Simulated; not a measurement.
# How long does r²SCAN take for CH4AlGaGe?

CH4AlGaGe has 8 atoms, and is taken here as neutral and with spin multiplicity 1. A run at the r²SCAN-D4/def2-SVP level (116 basis functions) needed 2.6 s, on 2 threads of an Intel Xeon Platinum 8259CL (Cascade Lake). Every run below took under ten seconds.

Neighbour distances include: Al–Ge 2.44 Å, Ga–Al 2.76 Å, Ge–C 1.97 Å, Ga–C 2.17 Å. No bond of normal length joins CH3AlGaGe and H, which come within 2.00 Å. Single points, computed with an electronic-structure code. Each run used 2 threads of an Intel Xeon Platinum 8259CL (Cascade Lake).
- r²SCAN-D4 (def2-SVP, 116 functions; no search from other starts): 2.6 s; energy −4284.05504 hartree, HOMO–LUMO gap 1.80 eV
- HF (STO-3G, 54 functions): 3.3 s; energy −4231.17643 hartree

No cost ratio is given, since the runs differ in settings.

The r²SCAN-D4/def2-SVP run was launched with `dft run input.yaml --threads 2 --pin off --max-ram 4350MiB --events-out events.jsonl --progress --plain --runs-dir runs`.

Times are wall-clock times, each measured once on a host shared with other jobs, which makes it rough. The times of the program are those of a development build of December 2026. Unless noted, its times include a search for a lower state from other starts. Results belong to these settings; their convergence is not shown here.
